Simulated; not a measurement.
What r²SCAN and CCSD(T) cost for C3H6AlBrO

C3H6AlBrO (SMILES [CH2+][CH-][O][AlH-]1[CH2][Br+]1) has 12 atoms, and is taken here as neutral and with spin multiplicity 1. A run at the CCSD(T)/def2-SVP level (136 basis functions) finished in 24 s, on 2 threads of an Intel Xeon Platinum 8375C (Ice Lake).

Neighbour distances include: Al–Br 2.83 Å, C–Br 2.03 Å, Al–O 1.71 Å, Al–C 1.96 Å. Single points, computed with an electronic-structure code. Each run used 2 threads of an Intel Xeon Platinum 8375C (Ice Lake).

Method   Basis                       Energy (hartree)  Correlation energy (hartree)  Wall time  Notes
MP2      def2-TZVPP (298 functions)  −3007.48887       −1.08049                      10 s       18 frozen orbitals
CCSD(T)  def2-SVP (136 functions)    −3006.73750       −0.95405                      24 s       18 frozen orbitals

No cost ratio is given, since the runs differ in settings.

Another geometry was used too. Neighbour distances include: Al–Br 2.49 Å, C–Br 2.03 Å, Al–O 1.65 Å, Al–C 2.01 Å. Single point, run with an electronic-structure code. Settings: def2-SVP (136 functions); no search from other starts. r²SCAN-D4 took 2.2 s on 2 threads of an Intel Xeon Platinum 8375C (Ice Lake). Result: energy −3009.07658 hartree, HOMO–LUMO gap 4.00 eV.

The CCSD(T)/def2-SVP run was launched with:
    dft run input.yaml --threads 2 --pin off --max-ram 5220MiB --events-out events.jsonl --progress --plain --runs-dir runs

Each time is the wall time of a single run on a shared host, where other jobs can slow it. The program was a development build of December 2026, and later builds may differ in speed. Unless noted, its times include a search for a lower state from other starts. The results hold for the settings shown, and need not be converged.
